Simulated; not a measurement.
# Timings for AlH3S3: r²SCAN, CCSD(T) and more

AlH3S3 has 7 atoms, and is taken here as neutral and with spin multiplicity 1. A run at the CCSD(T)/def2-SVP level (87 basis functions) needed 2.2 s, on 2 threads of an Arm Neoverse V2. Every run below took under ten seconds.

Neighbour distances: S–S 2.13 Å, Al–S 2.19 to 2.49 Å, S–H 1.35 to 1.36 Å, Al–H 1.58 Å. Single points, run with an electronic-structure code. Each one ran with 2 threads of an Arm Neoverse V2.
- MP2 (def2-TZVPP, 210 functions; 20 frozen orbitals): 4.2 s; energy −1436.99984 hartree, correlation energy −0.60834 hartree
- CCSD(T) (def2-SVP, 87 functions; 20 frozen orbitals): 2.2 s; energy −1436.40874 hartree, correlation energy −0.52231 hartree

No cost ratio is given, since the runs differ in settings.

Another geometry was used too. Neighbour distances: S–S 2.11 Å, Al–S 2.19 to 2.48 Å, S–H 1.33 to 1.35 Å, Al–H 1.52 Å. Single point, run with an electronic-structure code. Settings: def2-SVP (87 functions); no search from other starts. r²SCAN-D4 took 1.6 s on 2 threads of an Arm Neoverse V2. Result: energy −1438.32925 hartree, HOMO–LUMO gap 3.82 eV.

The CCSD(T)/def2-SVP run was launched with `dft run input.yaml --threads 2 --pin off --max-ram 5220MiB --events-out events.jsonl --progress --plain --runs-dir runs`.

Times are wall-clock times, each measured once on a host shared with other jobs, which makes it rough. The program was a development build of December 2026, and later builds may differ in speed. Unless noted, its times include a search for a lower state from other starts. The results hold for the settings shown, and need not be converged.
